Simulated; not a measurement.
# NiInSnSe: results and run times by method

The system is a crystal of composition NiInSnSe. A run at the r²SCAN level (4 atoms, 10×10×6 k mesh) finished in 87 s, on 1 thread of an Intel Xeon at 2.5 GHz (Skylake/Cascade Lake). Every run below took under five minutes.

Cell: 4 atoms, space group P4/mmm, edges of 3.906, 3.906 and 5.826 Å, angles of 90°, 22.22 Å³ per atom. Single points with forces and stress, run with an electronic-structure code. Settings: a 10×10×6 k mesh; no spin polarisation. Each run used 1 thread of an Intel Xeon at 2.5 GHz (Skylake/Cascade Lake).

| Method | Basis | Gap (eV) | Pressure (GPa) | Wall time | Notes |
| --- | --- | --- | --- | --- | --- |
| PBE | PAW, 420 eV | none | 0.0 | 3.0 min | also bands on a path, DOS, Bader charges, populations and fields on a grid |
| r²SCAN | PAW, 500 eV | none | −2.0 | 87 s |  |

No ratio is drawn from the two times, since the runs differ in settings.

The r²SCAN run was launched with `dft run input.yaml --threads 1 --pin off --max-ram 2560MiB --backend cpu --events-out ev --progress --plain --runs-dir out`.

Each time is the wall time of a single run on a host shared with other jobs, which makes it rough. The times of the program are those of a development build of December 2026. The results hold for the settings shown, and need not be converged.
